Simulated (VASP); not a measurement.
# How long does r²SCAN take for Fe3Pb4O8Cl?

The system is a crystal of composition Fe3Pb4O8Cl. A run at the r²SCAN+U level (16 atoms, 7×7×2 k mesh) finished in 12 min in VASP, with 4 MPI ranks on an Intel Xeon 6975P-C (Granite Rapids).

Cell: 16 atoms, space group P4mm, edges of 3.920, 3.920 and 15.310 Å, angles of 90°, 14.70 Å³ per atom. Single point with forces and stress, computed with VASP 6.6.1. Settings: plane waves to 660 eV with PAW (Cl, Fe, O, Pb_d); a 7×7×2 k mesh; no spin polarisation. r²SCAN+U (U = 3.1 eV on Fe) took 12 min with 4 MPI ranks on an Intel Xeon 6975P-C (Granite Rapids). Result: no gap, pressure −7.1 GPa, largest force 2.237 eV/Å.

The forces show that the atoms are well away from equilibrium. The time of r²SCAN+U includes a first step with PBE, which took 4.5 min.

Another cell: 16 atoms, space group P4mm, edges of 3.971, 3.971 and 15.508 Å, angles of 90°, 15.28 Å³ per atom. Single point with forces, stress and populations, computed with VASP 6.6.1. Settings: plane waves to 600 eV with PAW (Cl, Fe, O, Pb_d); a 6×6×2 k mesh; spin-polarised. LDA+U (U = 3.22 eV on Fe) took 12 min with 4 MPI ranks on an Intel Xeon Platinum 8559C (Emerald Rapids). Result: no gap, pressure −9.5 GPa, largest force 1.630 eV/Å, net moment 4.99 μB.

The forces show that the atoms are well away from equilibrium.

Each step of the r²SCAN+U run was launched with `mpirun -np 4 vasp_std > vasp.out`.

Times are wall-clock times, each measured once on a shared host, where other jobs can slow it. The results hold for the settings shown, and need not be converged.
